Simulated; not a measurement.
# The cost of calculations on CH6AlGaGe

CH6AlGaGe has 10 atoms, and is taken here as neutral and with spin multiplicity 1. A run at the r²SCAN-D4/def2-SVP level (126 basis functions) finished in 2.6 s, on 2 threads of an Arm Neoverse V2. Every run below took under ten seconds.

Neighbour distances include: Ga–Ge 2.72 Å, Al–Ge 2.49 Å, Ga–Al 2.71 Å, Ge–C 2.05 Å. No bond of normal length joins CH5AlGaGe and H, which come within 2.07 Å. Single points, run with an electronic-structure code. Each run used 2 threads of an Arm Neoverse V2.
- r²SCAN-D4 (def2-SVP, 126 functions; no search from other starts): 2.6 s; energy −4285.27481 hartree
- HF (STO-3G, 56 functions): 2.0 s; energy −4232.32547 hartree

No cost ratio is given, since the runs differ in settings.

The r²SCAN-D4/def2-SVP run was launched with `dft run input.yaml --threads 2 --pin off --max-ram 4350MiB --events-out events.jsonl --progress --plain --runs-dir runs`.

Each time is the wall time of a single run on a shared host, where other jobs can slow it. The program was a development build of December 2026, and later builds may differ in speed. Unless noted, its times include a search for a lower state from other starts. Results belong to these settings; their convergence is not shown here.
